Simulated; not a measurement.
Timings for Na2Au2: PBE, PBE0 and more

Na2Au2 has 4 atoms, and is taken here as neutral and with spin multiplicity 1. A run at the PBE0-D4/def2-SVPD level (106 basis functions) finished in 3.5 s, on 4 threads of an AMD EPYC (Zen 3). Every run below took under a minute.

Neighbour distances: Na–Au 2.80 Å, Na–Na 3.21 Å. Single points, run with an electronic-structure code. Settings: core potential. Each one ran with 4 threads of an AMD EPYC (Zen 3).

Method     Basis                      Energy (hartree)  Wall time  Notes
LDA        def2-TZVPPD                −594.13169        3.0 s
PBE-D4     def2-TZVPPD                −596.06123        6.8 s
r²SCAN-D4  def2-TZVPPD                −596.25870        9.0 s
B3LYP-D4   def2-TZVPPD                −596.33866        8.5 s
PBE0-D4    def2-SVPD (106 functions)  −595.85591        3.5 s
ωB97M-V    def2-TZVPPD                −595.97420        22 s
B2PLYP     def2-TZVPPD                −595.79269        13 s       2 frozen orbitals

With matching settings and hardware, r²SCAN-D4/def2-TZVPPD took about 1.3 times as long as PBE-D4/def2-TZVPPD, ωB97M-V/def2-TZVPPD about 3.3 times and B2PLYP/def2-TZVPPD about 1.9 times. No ratio to PBE-D4/def2-TZVPPD is drawn for PBE0-D4/def2-SVPD, since the runs differ in settings.

The PBE0-D4/def2-SVPD run was launched with:
    dft run input.yaml --threads 4 --pin off --max-ram 10240MiB --backend cpu --events-out ev --progress --plain --runs-dir out

Each time is the wall time of a single run on a shared host, where other jobs can slow it. The times of the program are those of a development build of December 2026. Unless noted, its times include a search for a lower state from other starts. The results hold for the settings shown, and need not be converged.
